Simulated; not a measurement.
# C2H7ClOSi2 at 3 levels of theory: results, times and hardware

C2H7ClOSi2 (SMILES ClC1C[SiH2]O[SiH2]1) has 13 atoms, and is taken here as neutral and with spin multiplicity 1. A run at the CCSD(T)/def2-SVP level (131 basis functions) took 12 s, on 4 threads of an Arm Neoverse V1. Every run below took under a minute.

Neighbour distances include: C–Cl 1.84 Å, Si–O 1.68 to 1.69 Å, Si–C 1.91 to 1.92 Å, C–C 1.54 Å. Single points, run with an electronic-structure code. Hardware for each run: 4 threads of an Arm Neoverse V1.
- MP2 (def2-TZVPP, 317 functions; 18 frozen orbitals): 7.2 s; energy −1193.23629 hartree, correlation energy −1.00354 hartree
- CCSD(T) (def2-SVP, 131 functions; 18 frozen orbitals): 12 s; energy −1192.55311 hartree, correlation energy −0.87473 hartree

No cost ratio is given, since the runs differ in settings.

Another geometry was used too. Neighbour distances include: C–Cl 1.80 Å, Si–O 1.63 to 1.65 Å, Si–C 1.91 to 1.92 Å, C–C 1.53 Å. Single point, run with an electronic-structure code. Settings: def2-SVP (131 functions); no search from other starts. r²SCAN-D4 took 1.9 s on 4 threads of an Arm Neoverse V1. Result: energy −1194.29853 hartree.

The CCSD(T)/def2-SVP run was launched with `dft run input.yaml --threads 4 --pin off --max-ram 7830MiB --events-out events.jsonl --progress --plain --runs-dir runs`.

Times are wall-clock times, each measured once on a host shared with other jobs, which makes it rough. The times of the program are those of a development build of December 2026. Unless noted, its times include a search for a lower state from other starts. The results hold for the settings shown, and need not be converged.
